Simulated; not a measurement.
# Ge3H at 12 levels of theory: results, times and hardware

Ge3H has 4 atoms, and is taken here as neutral and with spin multiplicity 4, which need not be its ground state. A run at the CCSDT(Q)/cc-pVDZ level (86 basis functions) needed 7.8 min, on 1 thread of an AMD EPYC. Every run below took under ten minutes.

Neighbour distances: Ge–Ge 2.40 to 2.41 Å, Ge–H 1.62 Å. Single points, computed with an electronic-structure code. Settings: cc-pVDZ (86 functions); unrestricted. Each run used 1 thread of an AMD EPYC.

| Method | Energy (hartree) | Correlation energy (hartree) | Dipole (D) | Wall time | Notes |
| --- | --- | --- | --- | --- | --- |
| BLYP | −6231.62745 | – | – | 27 s |  |
| PBE | −6230.50643 | – | – | 27 s |  |
| r²SCAN | −6231.40721 | – | 0.74 | 49 s | also forces |
| HF | −6226.51972 | – | – | 40 s |  |
| B3LYP | −6231.57931 | – | – | 32 s |  |
| PBE0 | −6230.65551 | – | 0.74 | 30 s | also forces |
| ωB97X-V | −6230.83279 | – | – | 74 s |  |
| B2PLYP | −6230.18216 | – | – | 25 s | 42 frozen orbitals |
| RPA@PBE | −6226.86976 | −0.40634 | – | 40 s | 42 frozen orbitals |
| CCSD(T) | −6226.77415 | −0.25443 | – | 1.8 min | 42 frozen orbitals |
| CCSDT(Q) | −6226.77777 | −0.25804 | – | 7.8 min | 42 frozen orbitals |

No ratio to PBE is drawn for the higher levels, because of different settings or searches for a lower state. CCSDT(Q) lies 3.62 millihartree below CCSD(T).

Another geometry was used too. Neighbour distances: Ge–Ge 2.40 to 2.41 Å, Ge–H 1.53 Å. The geometry need not be a minimum. Single points, run with an electronic-structure code. Settings: cc-pVDZ (86 functions). Each run used 1 thread of an AMD EPYC.

| Method | Energy (hartree) | Correlation energy (hartree) | Wall time | Notes |
| --- | --- | --- | --- | --- |
| PBE | −6230.50387 | – | 20 s | unrestricted |
| MP2 | −6226.71916 | −0.20712 | 53 s | 42 frozen orbitals; restricted open-shell |

No ratio is drawn from the two times, since the runs differ in settings.

The CCSDT(Q) run was launched with `dft run in.yaml --threads 1 --pin off --events-out ev --progress --plain --max-ram 2393MiB`.

Each time is the wall time of a single run on a host shared with other jobs, which makes it rough. The times of the program are those of a development build of December 2026. Unless noted, its times include a search for a lower state from other starts. The results hold for the settings shown, and need not be converged.
